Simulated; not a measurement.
Timings for B7NH9: PBE and PBE0

B7NH9 has 17 atoms, and is taken here with a charge of −1 and with spin multiplicity 3, which need not be its ground state. A run at the PBE0/6-31G level (90 basis functions) finished in 20 s, on 4 threads of an Intel Xeon at 2.5 GHz. Every run below took under five minutes.

Neighbour distances: B–N 1.61 Å, B–B 1.68 to 1.83 Å, N–H 1.03 Å, B–H 1.22 Å. Single points, run with an electronic-structure code. Settings: no search from other starts. Hardware for each run: 4 threads of an Intel Xeon at 2.5 GHz.

Method  Basis                       Energy (hartree)  Wall time  Notes
PBE-D4  def2-TZVPD (377 functions)  −233.85981        4.0 min    unrestricted
PBE0    6-31G (90 functions)        −233.66052        20 s       restricted open-shell

No ratio is drawn from the two times, since the runs differ in settings. The highest filled level lies above zero in at least one run, where the extra charge is then held only by the finite basis.

The PBE0/6-31G run was launched with:
    dft run in.yaml --threads 4 --pin off --events-out ev --progress --plain --max-ram 4787MiB

Each time is the wall time of a single run on a shared host, where other jobs can slow it. The times of the program are those of a development build of December 2026. The results hold for the settings shown, and need not be converged.
